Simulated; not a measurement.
# CoNiP: results and run times by method

The system is a crystal of composition CoNiP. A run at the r²SCAN level (9 atoms, 9×9×10 k mesh) finished in 72 s, on 2 threads of an AMD EPYC 9R14 (Zen 4).

Cell: 9 atoms, space group P-62m, edges of 5.747, 5.747 and 3.314 Å, angles of 90°, 90° and 120°, 10.53 Å³ per atom. Single points with forces and stress, computed with an electronic-structure code. Settings: no spin polarisation.

| Method | Basis | k mesh | Gap (eV) | Pressure (GPa) | Largest force (eV/Å) | Wall time | Hardware | Notes |
| --- | --- | --- | --- | --- | --- | --- | --- | --- |
| PBE | PAW, 420 eV | 6×6×6 | none | 6.6 | 0.091 | 10 s | 1 thread, Intel Xeon Platinum 8559C (Emerald Rapids) |  |
| r²SCAN | PAW, 500 eV | 9×9×10 | none | 0.0 | 0.033 | 72 s | 2 threads, AMD EPYC 9R14 (Zen 4) | also Bader charges and fields on a grid |

No cost ratio is given, since the runs differ in hardware and settings.

The r²SCAN run was launched with `dft run input.yaml --threads 2 --pin off --max-ram 4096MiB --backend cpu --events-out ev --progress --plain --runs-dir out`.

Each time is the wall time of a single run on a host shared with other jobs, which makes it rough. The program was a development build of December 2026, and later builds may differ in speed. Results belong to these settings; their convergence is not shown here.
